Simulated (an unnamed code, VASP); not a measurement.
# SnGeH6: results and run times by method

The system is a crystal of composition SnGeH6. A relaxation of cell and atoms at the r²SCAN+rVV10 level (8 atoms, 6×6×6 k mesh) needed 16 min in VASP, with 1 MPI rank on an AMD EPYC (Zen 5).

Starting cell: 8 atoms, space group R-3m, edges of 4.246 Å, angles of 97.9°, 9.26 Å³ per atom. Relaxation of cell and atoms, computed with VASP 6.6.1. Settings: plane waves to 550 eV with PAW (Ge_d, H, Sn_d); a 6×6×6 k mesh; no spin polarisation. r²SCAN+rVV10 took 16 min with 1 MPI rank on an AMD EPYC (Zen 5). Result: relaxed volume 9.43 Å³/atom, no gap.

The time of r²SCAN+rVV10 includes a first relaxation with PBE, which took 4.6 min.

Starting cell: 8 atoms, space group P1, edges of 4.240, 4.251 and 4.247 Å, angles of 98.3°, 97.4° and 98.1°, 9.27 Å³ per atom. Relaxation of cell and atoms, run with the unnamed code. Settings: plane waves to 420 eV with PAW; a 4×4×4 k mesh; no spin polarisation; PBEsol on 4 threads of an Intel Xeon Platinum 8259CL (Cascade Lake). Result: relaxed volume 13.20 Å³/atom, gap 0.70 eV.

Each step of the r²SCAN+rVV10 run was launched with `mpirun -np 1 vasp_std > vasp.out`.

Each time is the wall time of a single run on a host shared with other jobs, which makes it rough. Gaps are read on the k mesh, which can miss the band edges. Results belong to these settings; their convergence is not shown here.
